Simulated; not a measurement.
# Cs2PdAs2 at 2 levels of theory: results, times and hardware

The system is a crystal of composition Cs2PdAs2. A relaxation of cell and atoms at the r²SCAN+rVV10 level (10 atoms, 6×6×2 k mesh) took 3.5 min, on 4 threads of an Arm Neoverse V2. Every run below took under five minutes.

Starting cell: 10 atoms, space group P4/nmm, edges of 3.997, 3.997 and 23.244 Å, angles of 90°, 37.14 Å³ per atom. Relaxation of cell and atoms, run with an electronic-structure code. Settings: plane waves to 500 eV with PAW; a 6×6×2 k mesh; no spin polarisation. r²SCAN+rVV10 took 3.5 min on 4 threads of an Arm Neoverse V2. Result: relaxed volume 39.07 Å³/atom, no gap.

Starting cell: 10 atoms, space group P4/nmm, edges of 4.595, 4.595 and 16.328 Å, angles of 90°, 34.48 Å³ per atom. Relaxation of cell and atoms, computed with an electronic-structure code. Settings: plane waves to 420 eV with PAW; a 4×4×2 k mesh; no spin polarisation. PBEsol took 3.4 min on 4 threads of an Arm Neoverse V2. Result: relaxed volume 37.14 Å³/atom, no gap.

The r²SCAN+rVV10 run was launched with `dft run input.yaml --threads 4 --pin off --max-ram 4608MiB --backend cpu --events-out ev --progress --plain --runs-dir out`.

Each time is the wall time of a single run on a shared host, where other jobs can slow it. The times of the program are those of a development build of December 2026. The results hold for the settings shown, and need not be converged.
